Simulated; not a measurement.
Mg9Se9: results and run times by method

Mg9Se9 has 18 atoms, and is taken here as neutral and with spin multiplicity 1. A run at the RPA@PBE/def2-SVP level (450 basis functions) needed 12 s, on one NVIDIA H100 GPU and 2 threads of an AMD EPYC 7R13 (Zen 3), building on an earlier run.

Neighbour distances: Mg–Se 2.43 to 2.96 Å, Mg–Mg 2.82 to 3.52 Å. Single points, run with an electronic-structure code.

Method     Basis                       Energy (hartree)  Correlation energy (hartree)  HOMO–LUMO gap (eV)  Dipole (D)  Wall time  Hardware                                            Notes
BLYP-D4    def2-SVP (450 functions)    −23412.98640      –                             1.79                –           7.5 s      1 × NVIDIA H100 + 2 threads, AMD EPYC 7R13 (Zen 3)  no search from other starts; density fitting; started from an earlier run
PBE-D4     def2-SVP (450 functions)    −23408.28984      –                             1.92                3.79        7.5 s      1 × NVIDIA H100 + 2 threads, AMD EPYC 7R13 (Zen 3)  no search from other starts; density fitting; started from an earlier run; also forces
r²SCAN-D4  def2-SVP (450 functions)    −23412.38588      –                             2.42                –           6.5 s      1 × NVIDIA H100 + 2 threads, AMD EPYC 7R13 (Zen 3)  no search from other starts; density fitting; started from an earlier run
HF         STO-3G (243 functions)      −23137.55001      –                             10.26               –           27 s       2 threads, AMD EPYC 7R13 (Zen 3)                    no search from other starts
HSE06      def2-mTZVP (450 functions)  −23412.22757      –                             –                   4.69        11 s       1 × NVIDIA H100 + 2 threads, AMD EPYC 7R13 (Zen 3)  density fitting; also forces
PBE0-D4    def2-SVP (450 functions)    −23409.17102      –                             3.50                –           11 s       1 × NVIDIA H100 + 2 threads, AMD EPYC 7R13 (Zen 3)  no search from other starts; density fitting; started from an earlier run
MP2        def2-SVP (450 functions)    −23395.42883      −2.48041                      –                   –           8.0 s      1 × NVIDIA H100 + 2 threads, AMD EPYC 7R13 (Zen 3)  90 frozen orbitals; no search from other starts; started from an earlier run
RPA@PBE    def2-SVP (450 functions)    −23396.34781      −3.59215                      –                   –           12 s       1 × NVIDIA H100 + 2 threads, AMD EPYC 7R13 (Zen 3)  90 frozen orbitals; no search from other starts; started from an earlier run

No ratio to PBE-D4/def2-SVP is drawn for the higher levels, since the runs differ in settings.

The RPA@PBE/def2-SVP run was launched with:
    dft run in.yaml --threads 2 --pin off --events-out ev --progress --plain --max-ram 22528MiB --backend cuda --devices 0, --max-vram 18GiB

Each time is the wall time of a single run on a host shared with other jobs, which makes it rough. Other jobs may have used the GPU too. The times of the program are those of a development build of December 2026. Unless noted, its times include a search for a lower state from other starts. Results belong to these settings; their convergence is not shown here.
